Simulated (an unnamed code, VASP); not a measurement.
# The cost of calculations on NbSbSe5

The system is a crystal of composition NbSbSe5. A relaxation of cell and atoms at the r²SCAN+rVV10 level (7 atoms, 6×6×4 k mesh) needed 42 min in VASP, with 1 MPI rank on an Intel Xeon.

Starting cell: 7 atoms, space group P4/mmm, edges of 4.620, 4.620 and 6.970 Å, angles of 90°, 21.25 Å³ per atom. Relaxation of cell and atoms, run with VASP 6.6.1. Settings: plane waves to 550 eV with PAW (Nb_sv, Sb, Se); a 6×6×4 k mesh; no spin polarisation. r²SCAN+rVV10 took 42 min with 1 MPI rank on an Intel Xeon. Result: relaxed volume 21.74 Å³/atom, no gap.

The time of r²SCAN+rVV10 includes a first relaxation with PBE, which took 6.5 min.

Starting cell: 7 atoms, space group P1, edges of 4.769, 4.937 and 6.244 Å, angles of 90.1°, 88.9° and 90.6°, 21.00 Å³ per atom. Relaxation of cell and atoms, computed with the unnamed code. Settings: plane waves to 420 eV with PAW; a 4×4×4 k mesh; no spin polarisation; PBEsol. Result: relaxed volume 25.09 Å³/atom, gap 0.03 eV.

Each step of the r²SCAN+rVV10 run was launched with `mpirun -np 1 vasp_std > vasp.out`.

Each time is the wall time of a single run on a shared host, where other jobs can slow it. Gaps are read on the k mesh, which can miss the band edges. Results belong to these settings; their convergence is not shown here.
